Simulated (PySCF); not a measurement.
# C7H12O at 2 levels of theory: results, times and hardware

C7H12O (SMILES CCC1=C(C(C)O)C1) has 20 atoms, and is taken here as neutral and with spin multiplicity 1. An NMR calculation at the PBE0/pcSseg-1 level (196 basis functions) took 36 s in PySCF, on 1 thread of an Arm Neoverse V1. Every run below took under a minute.

Neighbour distances: C–O 1.42 Å, C–C 1.30 to 1.53 Å, O–H 0.96 Å, C–H 1.09 to 1.10 Å. NMR calculations with field gradients, run with PySCF 2.14.0 (with in-house routines). Settings: pcSseg-1 (196 functions); density fitting. Each one ran with 1 thread of an Arm Neoverse V1.
- PBE0: 36 s; mean C shielding 134.5 ppm, mean H shielding 30.06 ppm, HOMO–LUMO gap 7.14 eV
- WP04: 36 s; mean C shielding 121.2 ppm, mean H shielding 30.36 ppm, HOMO–LUMO gap 6.23 eV

No cost ratio is given, since the runs differ in settings.

Each time is the wall time of a single run on a host shared with other jobs, which makes it rough. Results belong to these settings; their convergence is not shown here.
